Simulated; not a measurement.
# Timings for Ge2H3Br: r²SCAN, PBE0 and more

Ge2H3Br (SMILES [GeH3][Ge][Br]) has 6 atoms, and is taken here as neutral and with spin multiplicity 3, which need not be its ground state. A run at the PBE0/def2-TZVPD level (192 basis functions) took 12 s, on 2 threads of an Intel Xeon Platinum 8259CL (Cascade Lake). Every run below took under a minute.

Neighbour distances: Ge–Br 2.38 Å, Ge–Ge 2.49 Å, Ge–H 1.52 to 1.53 Å. Single points, computed with an electronic-structure code. Settings: unrestricted. Each one ran with 2 threads of an Intel Xeon Platinum 8259CL (Cascade Lake).

| Method | Basis | Energy (hartree) | Wall time | Notes |
| --- | --- | --- | --- | --- |
| r²SCAN-D4 | def2-SVP (111 functions) | −6729.09152 | 4.8 s | no search from other starts |
| HF | STO-3G (57 functions) | −6649.91747 | 1.4 s |  |

No cost ratio is given, since the runs differ in settings.

Another geometry was used too. Neighbour distances: Ge–Br 2.38 Å, Ge–Ge 2.54 Å, Ge–H 1.55 Å. Single point, computed with an electronic-structure code. Settings: def2-TZVPD (192 functions); unrestricted. PBE0 took 12 s on 2 threads of an Intel Xeon Platinum 8259CL (Cascade Lake). Result: energy −6729.12298 hartree.

The PBE0/def2-TZVPD run was launched with `dft run input.yaml --threads 2 --pin off --max-ram 4350MiB --events-out events.jsonl --progress --plain --runs-dir runs`.

Each time is the wall time of a single run on a shared host, where other jobs can slow it. The times of the program are those of a development build of December 2026. Unless noted, its times include a search for a lower state from other starts. The results hold for the settings shown, and need not be converged.
